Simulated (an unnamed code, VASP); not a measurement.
# Lu: results and run times by method

The system is a periodic cell of composition Lu. A run at the HSE06 level (1 atom, 1×1×1 k mesh) finished in 24 min in VASP, with 1 MPI rank on an AMD EPYC (Zen 5).

Cell: 1 atom, edges of 14.000, 14.400 and 14.800 Å, angles of 90°. Single points with populations, run with VASP 6.6.1. Settings: a 1×1×1 k mesh; spin-polarised; symmetry off. Each run used 1 MPI rank on an AMD EPYC (Zen 5).

| Method | Basis | Gap (eV) | Net moment (μB) | Wall time | Notes |
| --- | --- | --- | --- | --- | --- |
| PBE | PAW (Lu), 520 eV | 0.37 | 1.00 | 9.2 min | also fields on a grid |
| r²SCAN | PAW (Lu), 580 eV | 1.12 | 1.00 | 37 min |  |
| HSE06 | PAW (Lu), 520 eV | 1.43 | 1.00 | 24 min | also fields on a grid |
| PBE0 | PAW (Lu), 520 eV | 2.14 | 1.00 | 18 min | also fields on a grid |

At the same numerical settings on the same kind of machine, PBE0 took about 1.9 times as long as PBE. No ratio to PBE is drawn for r²SCAN, since the runs differ in settings. The gap is 1.06 eV wider with HSE06 than with PBE. The times of r²SCAN, HSE06 and PBE0 include a first step with PBE, which took 9.7 min, 8.3 min and 7.1 min.

The cell is the same as above. Single points, run with the unnamed code. Settings: a 1×1×1 k mesh; spin-polarised; symmetry off.

| Method | Basis | Gap (eV) | Net moment (μB) |
| --- | --- | --- | --- |
| PBE | PAW (another set), 420 eV | 0.39 | 1.00 |
| r²SCAN | PAW (another set), 500 eV | 1.14 | 1.00 |
| r²SCANh | PAW (another set), 500 eV | 1.73 | 1.00 |

No ratio to PBE is drawn for r²SCAN or r²SCANh, since the runs differ in hardware and settings.

Each step of the HSE06 run was launched with `mpirun -np 1 vasp_gam > vasp.out`.

Times are wall-clock times, each measured once on a shared host, where other jobs can slow it. The unnamed code was a development build of December 2026. Gaps lie between the cell's highest filled and lowest empty level on the k mesh. Results belong to these settings; their convergence is not shown here.
